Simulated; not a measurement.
# BSnH3O2: results and run times by method

BSnH3O2 has 7 atoms, and is taken here as neutral and with spin multiplicity 1. A run at the CCSD(T)/def2-TZVP level (161 basis functions) took 54 s, on 2 threads of an Arm Neoverse V2.

Neighbour distances include: Sn–O 2.15 to 2.47 Å, B–Sn 2.75 Å, B–O 1.33 to 1.43 Å, Sn–H 1.81 Å. Single points, computed with an electronic-structure code. Settings: core potential. Each run used 2 threads of an Arm Neoverse V2.
- PBE0 (def2-TZVPD, 200 functions; also forces): 5.4 s; energy −391.39232 hartree, HOMO–LUMO gap 4.57 eV, dipole 2.72 D
- CCSD(T) (def2-TZVP, 161 functions; 7 frozen orbitals): 54 s; energy −390.61004 hartree, correlation energy −0.91676 hartree

No cost ratio is given, since the runs differ in settings.

The CCSD(T)/def2-TZVP run was launched with `dft run input.yaml --threads 2 --pin off --max-ram 4350MiB --events-out events.jsonl --progress --plain --runs-dir runs`.

Each time is the wall time of a single run on a host shared with other jobs, which makes it rough. The times of the program are those of a development build of December 2026. Unless noted, its times include a search for a lower state from other starts. Results belong to these settings; their convergence is not shown here.
